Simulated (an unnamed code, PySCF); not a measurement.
# Timings for C6H5Cl3: r²SCAN, CCSD(T) and more

C6H5Cl3 (SMILES ClC(Cl)(Cl)C1=CCC=C1) has 14 atoms, and is taken here as neutral and with spin multiplicity 1. A run at the CCSD(T)/def2-SVP level (163 basis functions) finished in 64 s in the unnamed code, on 4 threads of an Arm Neoverse V1.

Neighbour distances: C–Cl 1.79 to 1.81 Å, C–C 1.36 to 1.50 Å, C–H 1.10 to 1.12 Å. Single points, computed with the unnamed code. Each run used 4 threads of an Arm Neoverse V1.
- MP2 (def2-TZVPP, 382 functions; 21 frozen orbitals): 19 s; energy −1610.20922 hartree, correlation energy −1.53761 hartree
- CCSD(T) (def2-SVP, 163 functions; 21 frozen orbitals): 64 s; energy −1609.26634 hartree, correlation energy −1.32222 hartree

No ratio is drawn from the two times, since the runs differ in settings.

Another geometry was used too. Neighbour distances: C–Cl 1.77 to 1.79 Å, C–C 1.34 to 1.49 Å, C–H 1.07 to 1.09 Å. NMR calculation with field gradients, run with PySCF 2.14.0 (with in-house routines). Settings: pcSseg-1 (199 functions); density fitting; PBE0. Result: mean C shielding 63.0 ppm, mean H shielding 26.26 ppm, HOMO–LUMO gap 5.80 eV.

Neighbour distances: C–Cl 1.77 to 1.79 Å, C–C 1.34 to 1.49 Å, C–H 1.07 to 1.09 Å. Single point, computed with the unnamed code. Settings: def2-SVP (163 functions); no search from other starts. r²SCAN-D4 took 2.9 s on 4 threads of an Arm Neoverse V1. Result: energy −1611.38035 hartree.

The CCSD(T)/def2-SVP run was launched with `dft run input.yaml --threads 4 --pin off --max-ram 7830MiB --events-out events.jsonl --progress --plain --runs-dir runs`.

Each time is the wall time of a single run on a host shared with other jobs, which makes it rough. The unnamed code was a development build of December 2026, and later builds may differ in speed. Unless noted, its times include a search for a lower state from other starts. Results belong to these settings; their convergence is not shown here.
